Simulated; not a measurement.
# Pb4Te4 at 3 levels of theory: results, times and hardware

Pb4Te4 has 8 atoms, and is taken here as neutral and with spin multiplicity 1. A run at the PBE0-D4/def2-TZVP level (400 basis functions) needed 38 s, on 4 threads of an Arm Neoverse V2, building on an earlier run. Every run below took under a minute.

Neighbour distances: Pb–Pb 3.40 to 3.41 Å, Pb–Te 2.94 to 3.04 Å, Te–Te 2.75 Å. Single points, run with an electronic-structure code. Settings: def2-TZVP (400 functions); no search from other starts; core potential; started from an earlier run. Each one ran with 4 threads of an Arm Neoverse V2.
- PBE-D4 (also forces): 16 s; energy −1844.18872 hartree, HOMO–LUMO gap 1.78 eV, dipole 2.85 D
- r²SCAN-D4: 26 s; energy −1844.82899 hartree, HOMO–LUMO gap 2.04 eV
- PBE0-D4: 38 s; energy −1844.11504 hartree, HOMO–LUMO gap 3.22 eV

No ratio to PBE-D4 is drawn for r²SCAN-D4 or PBE0-D4, since the runs differ in settings.

The PBE0-D4 run was launched with `dft run in.yaml --threads 4 --pin off --events-out ev --progress --plain --max-ram 6963MiB`.

Each time is the wall time of a single run on a shared host, where other jobs can slow it. The program was a development build of December 2026, and later builds may differ in speed. Results belong to these settings; their convergence is not shown here.
